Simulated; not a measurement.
# The cost of calculations on GaAl3P4

The system is a periodic cell of composition GaAl3P4. A run at the HSE06 level (64 atoms, 1×1×1 k mesh) took 46 s, on one NVIDIA H100 GPU and 2 threads of an AMD EPYC 7R13 (Zen 3).

Cell: 64 atoms, space group P1, edges of 10.928 Å, angles of 90°, 20.39 Å³ per atom. Single points with forces, populations and analysis of states, run with an electronic-structure code. Settings: a 1×1×1 k mesh; no spin polarisation. Hardware for each run: one NVIDIA H100 GPU and 2 threads of an AMD EPYC 7R13 (Zen 3).

| Method | Basis | Gap (eV) | Largest force (eV/Å) | Wall time | Notes |
| --- | --- | --- | --- | --- | --- |
| r²SCAN | PAW, 500 eV | 1.87 | 0.046 | 9.1 s |  |
| HSE06 | PAW, 420 eV | 2.26 | 0.088 | 46 s | also fields on a grid |

No cost ratio is given, since the runs differ in settings.

The HSE06 run was launched with `dft run in.yaml --threads 2 --pin off --max-ram 19000MiB --runs-dir r --events-out ev --progress --plain --backend cuda --devices 0, --max-vram 18GiB`.

Each time is the wall time of a single run on a host shared with other jobs, which makes it rough. Other jobs may have used the GPU too. The program was a development build of December 2026, and later builds may differ in speed. Gaps are read on the k mesh, which can miss the band edges. Results belong to these settings; their convergence is not shown here.
